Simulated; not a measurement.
# C4H9OPSi at 3 levels of theory: results, times and hardware

C4H9OPSi (SMILES C=C1CC[SiH](P)O1) has 16 atoms, and is taken here as neutral and with spin multiplicity 1. A run at the CCSD(T)/def2-SVP level (151 basis functions) needed 17 s, on 2 threads of an Intel Xeon 6975P-C (Granite Rapids).

Neighbour distances include: Si–P 2.27 Å, Si–O 1.70 Å, Si–C 1.90 Å, C–O 1.37 Å. Single points, run with an electronic-structure code. Each run used 2 threads of an Intel Xeon 6975P-C (Granite Rapids).
- MP2 (def2-TZVPP, 365 functions; 15 frozen orbitals): 12 s; energy −862.55320 hartree, correlation energy −1.16578 hartree
- CCSD(T) (def2-SVP, 151 functions; 15 frozen orbitals): 17 s; energy −861.94669 hartree, correlation energy −1.04820 hartree

No ratio is drawn from the two times, since the runs differ in settings.

Another geometry was used too. Neighbour distances include: Si–P 2.25 Å, Si–O 1.65 Å, Si–C 1.91 Å, C–O 1.37 Å. Single point, computed with an electronic-structure code. Settings: def2-SVP (151 functions); no search from other starts. r²SCAN-D4 took 2.0 s on 2 threads of an Intel Xeon 6975P-C (Granite Rapids). Result: energy −863.37772 hartree, HOMO–LUMO gap 5.21 eV.

The CCSD(T)/def2-SVP run was launched with `dft run input.yaml --threads 2 --pin off --max-ram 5220MiB --events-out events.jsonl --progress --plain --runs-dir runs`.

Each time is the wall time of a single run on a host shared with other jobs, which makes it rough. The program was a development build of December 2026, and later builds may differ in speed. Unless noted, its times include a search for a lower state from other starts. The results hold for the settings shown, and need not be converged.
